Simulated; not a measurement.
# Timings for C6H12O: B3LYP5 and HSE06

C6H12O (SMILES CCC(=O)C(C)C) has 19 atoms, and is taken here as neutral and with spin multiplicity 3, which need not be its ground state. A run at the HSE06/cc-pVTZ-DK level (378 basis functions) needed 19 s, on one NVIDIA H100 GPU and 2 threads of an AMD EPYC 7R13 (Zen 3). Every run below took under a minute.

Neighbour distances: C–O 1.21 Å, C–C 1.51 to 1.53 Å, C–H 1.09 to 1.10 Å. Single points, run with an electronic-structure code. Settings: unrestricted. Hardware for each run: one NVIDIA H100 GPU and 2 threads of an AMD EPYC 7R13 (Zen 3).

| Method | Basis | Energy (hartree) | Dipole (D) | Wall time | Notes |
| --- | --- | --- | --- | --- | --- |
| B3LYP5 | def2-TZVPP (385 functions) | −310.87801 | 1.59 | 15 s | also forces |
| HSE06 | cc-pVTZ-DK (378 functions) | −310.81414 | – | 19 s |  |

No cost ratio is given, since the runs differ in settings.

The HSE06/cc-pVTZ-DK run was launched with `dft run in.yaml --threads 2 --pin off --events-out ev --progress --plain --max-ram 32768MiB --backend cuda --devices 0, --max-vram 18GiB`.

Each time is the wall time of a single run on a host shared with other jobs, which makes it rough. Other jobs may have used the GPU too. The times of the program are those of a development build of December 2026. Unless noted, its times include a search for a lower state from other starts. Results belong to these settings; their convergence is not shown here.
